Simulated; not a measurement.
# The cost of calculations on CH4FNO2

CH4FNO2 (SMILES NC(O)(O)F) has 9 atoms, and is taken here as neutral and with spin multiplicity 1. A run at the CCSD(T)/def2-TZVPP level (211 basis functions) took 2.0 min, on 2 threads of an AMD EPYC 7B13 (Zen 3).

Neighbour distances include: C–F 1.38 Å, C–O 1.37 Å, C–N 1.42 Å, O–H 0.96 Å. Single points, run with an electronic-structure code. Hardware for each run: 2 threads of an AMD EPYC 7B13 (Zen 3).

| Method | Basis | Energy (hartree) | Correlation energy (hartree) | HOMO–LUMO gap (eV) | Dipole (D) | Wall time | Notes |
| --- | --- | --- | --- | --- | --- | --- | --- |
| LDA | def2-TZVPP (211 functions) | −343.23241 | – | 6.74 | – | 1.2 s |  |
| BLYP-D4 | def2-TZVPP (211 functions) | −345.67505 | – | 6.53 | – | 1.9 s |  |
| B97M-V | def2-TZVPP (211 functions) | −345.63878 | – | 7.50 | – | 7.5 s |  |
| r²SCAN-D4 | def2-TZVPP (211 functions) | −345.56905 | – | 7.88 | 1.05 | 4.0 s | also forces |
| HSE06-D4 | def2-TZVPP (211 functions) | −345.36085 | – | 8.43 | – | 3.0 s |  |
| PBE0-D4 | def2-TZVPP (211 functions) | −345.37652 | – | 9.21 | – | 2.7 s |  |
| r²SCAN0-D4 | def2-TZVPP (211 functions) | −345.52110 | – | 10.00 | – | 4.4 s |  |
| PBE-QIDH | def2-TZVPP (211 functions) | −345.32792 | – | – | – | 5.0 s | 5 frozen orbitals |
| MP2 | def2-QZVPP (405 functions) | −345.19450 | −1.19294 | – | – | 20 s | 5 frozen orbitals |
| RPA@PBE | def2-TZVPP (211 functions) | −345.60678 | −1.67884 | – | – | 4.9 s | 5 frozen orbitals |
| CCSD(T) | def2-TZVPP (211 functions) | −345.14300 | −1.15681 | – | – | 2.0 min | 5 frozen orbitals |

With matching settings and hardware, PBE-QIDH/def2-TZVPP took about 4.1 times as long as LDA/def2-TZVPP, RPA@PBE/def2-TZVPP about 4.1 times and CCSD(T)/def2-TZVPP about 100 times. No ratio to LDA/def2-TZVPP is drawn for r²SCAN-D4/def2-TZVPP or MP2/def2-QZVPP, since the runs differ in settings.

The CCSD(T)/def2-TZVPP run was launched with `dft run in.yaml --threads 2 --pin off --events-out ev --progress --plain --max-ram 4352MiB`.

Times are wall-clock times, each measured once on a host shared with other jobs, which makes it rough. The program was a development build of December 2026, and later builds may differ in speed. Unless noted, its times include a search for a lower state from other starts. Results belong to these settings; their convergence is not shown here.
